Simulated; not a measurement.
YSe at 3 levels of theory: results, times and hardware

The system is a crystal of composition YSe. A run at the r²SCAN level (4 atoms, 10×10×6 k mesh) finished in 17 s, on 2 threads of an Arm Neoverse V2.

Cell: 4 atoms, space group P6_3/mmc, edges of 3.962, 3.962 and 7.217 Å, angles of 90°, 90° and 120°, 24.53 Å³ per atom. Single points with forces, stress and populations, run with an electronic-structure code. Settings: a 10×10×6 k mesh; no spin polarisation. Each one ran with 2 threads of an Arm Neoverse V2.

Method  Basis        Gap (eV)  Pressure (GPa)  Wall time  Notes
LDA     PAW, 420 eV  none      −5.2            5.3 s
PBEsol  PAW, 420 eV  none      −3.2            5.4 s
r²SCAN  PAW, 500 eV  none      −0.5            17 s       also fields on a grid

No ratio to LDA is drawn for r²SCAN, since the runs differ in settings.

The r²SCAN run was launched with:
    dft run input.yaml --threads 2 --pin off --max-ram 2662MiB --backend cpu --events-out ev --progress --plain --runs-dir out

Times are wall-clock times, each measured once on a host shared with other jobs, which makes it rough. The program was a development build of December 2026, and later builds may differ in speed. Results belong to these settings; their convergence is not shown here.
